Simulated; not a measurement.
# Cu4In4Te3Se5: results and run times by method

The system is a periodic cell of composition Cu4In4Te3Se5. A run at the r²SCAN level (16 atoms, 6×6×4 k mesh) took 5.8 min, on 4 threads of an Intel Xeon Platinum 8259CL (Cascade Lake). Every run below took under ten minutes.

Cell: 16 atoms, space group P1, edges of 7.271, 7.271 and 8.381 Å, angles of 89.9°, 90° and 109.6°, 26.08 Å³ per atom. Single points with forces, stress and bands on a path, run with an electronic-structure code. Settings: a 6×6×4 k mesh; no spin polarisation. Each one ran with 4 threads of an Intel Xeon Platinum 8259CL (Cascade Lake).

| Method | Basis | Gap (eV) | Pressure (GPa) | Largest force (eV/Å) | Wall time | Notes |
| --- | --- | --- | --- | --- | --- | --- |
| PBEsol | PAW, 420 eV | none | 0.0 | 0.003 | 3.0 min |  |
| r²SCAN | PAW, 500 eV | none | 1.3 | 0.181 | 5.8 min | also fields on a grid |

No ratio is drawn from the two times, since the runs differ in settings.

The r²SCAN run was launched with `dft run input.yaml --threads 4 --pin off --max-ram 10240MiB --backend cpu --events-out ev --progress --plain --runs-dir out`.

Each time is the wall time of a single run on a shared host, where other jobs can slow it. The program was a development build of December 2026, and later builds may differ in speed. The results hold for the settings shown, and need not be converged.
